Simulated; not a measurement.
# C2H5ClGe: results and run times by method

C2H5ClGe (SMILES C[CH]1[Cl+][GeH-]1) has 9 atoms, and is taken here as neutral and with spin multiplicity 1. A run at the r²SCAN-D4/def2-SVP level (103 basis functions) took 3.3 s, on 2 threads of an Arm Neoverse N1.

Neighbour distances include: Ge–Cl 2.42 Å, Ge–C 2.04 Å, C–Cl 1.81 Å, C–C 1.50 Å. Single points, run with an electronic-structure code. Each run used 2 threads of an Arm Neoverse N1.
- r²SCAN-D4 (def2-SVP, 103 functions; no search from other starts): 3.3 s; energy −2615.83565 hartree
- HF (STO-3G, 42 functions): 0.32 s; energy −2583.99751 hartree

No cost ratio is given, since the runs differ in settings.

The r²SCAN-D4/def2-SVP run was launched with `dft run input.yaml --threads 2 --pin off --max-ram 4350MiB --events-out events.jsonl --progress --plain --runs-dir runs`.

Each time is the wall time of a single run on a host shared with other jobs, which makes it rough. The times of the program are those of a development build of December 2026. Unless noted, its times include a search for a lower state from other starts. Results belong to these settings; their convergence is not shown here.
